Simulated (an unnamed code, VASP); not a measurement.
What r²SCAN cost for Cs3ScF6

The system is a crystal of composition Cs3ScF6. A relaxation of cell and atoms at the r²SCAN+rVV10 level (10 atoms, 4×4×4 k mesh) finished in 2.7 h in VASP, with 1 MPI rank on an Intel Xeon.

Starting cell: 10 atoms, space group R-3, edges of 6.622 Å, angles of 62.5°, 21.66 Å³ per atom. Relaxation of cell and atoms, run with VASP 6.6.1. Settings: plane waves to 660 eV with PAW (Cs_sv, F, Sc_sv); a 4×4×4 k mesh; no spin polarisation. r²SCAN+rVV10 took 2.7 h with 1 MPI rank on an Intel Xeon. Result: relaxed volume 21.49 Å³/atom, gap 7.30 eV.

The time of r²SCAN+rVV10 includes a first relaxation with PBE, which took 31 min.

Starting cell: 10 atoms, space group R-3, edges of 6.993 Å, angles of 56.6°, 22.30 Å³ per atom. Relaxation of cell and atoms, computed with the unnamed code. Settings: plane waves to 420 eV with PAW; a 4×4×4 k mesh; no spin polarisation. PBEsol result: relaxed volume 21.65 Å³/atom, gap 6.47 eV.

Each step of the r²SCAN+rVV10 run was launched with:
    mpirun -np 1 vasp_std > vasp.out

Each time is the wall time of a single run on a shared host, where other jobs can slow it. Gaps are read on the k mesh, which can miss the band edges. The results hold for the settings shown, and need not be converged.
